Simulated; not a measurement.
# The cost of calculations on C2H9AlOSi

C2H9AlOSi has 14 atoms, and is taken here with a charge of −1 and with spin multiplicity 2. A run at the PBE0-DH/x2c-TZVPPall level (303 basis functions) took 66 s, on 4 threads of an Arm Neoverse V1. Every run below took under five minutes.

Neighbour distances include: Al–O 1.70 Å, Si–C 1.86 Å, Al–C 1.94 to 1.95 Å, Si–H 1.49 Å. Single points, computed with an electronic-structure code. Settings: x2c-TZVPPall (303 functions); unrestricted. Each run used 4 threads of an Arm Neoverse V1.

| Method | Energy (hartree) | Wall time | Notes |
| --- | --- | --- | --- |
| r²SCAN | −689.87863 | 1.8 min | density fitting; also forces |
| PBE0-DH | −689.55460 | 66 s | 13 frozen orbitals |

No ratio is drawn from the two times, since the runs differ in settings.

The PBE0-DH run was launched with `dft run in.yaml --threads 4 --pin off --events-out ev --progress --plain --max-ram 10444MiB`.

Each time is the wall time of a single run on a host shared with other jobs, which makes it rough. The program was a development build of December 2026, and later builds may differ in speed. Unless noted, its times include a search for a lower state from other starts. The results hold for the settings shown, and need not be converged.
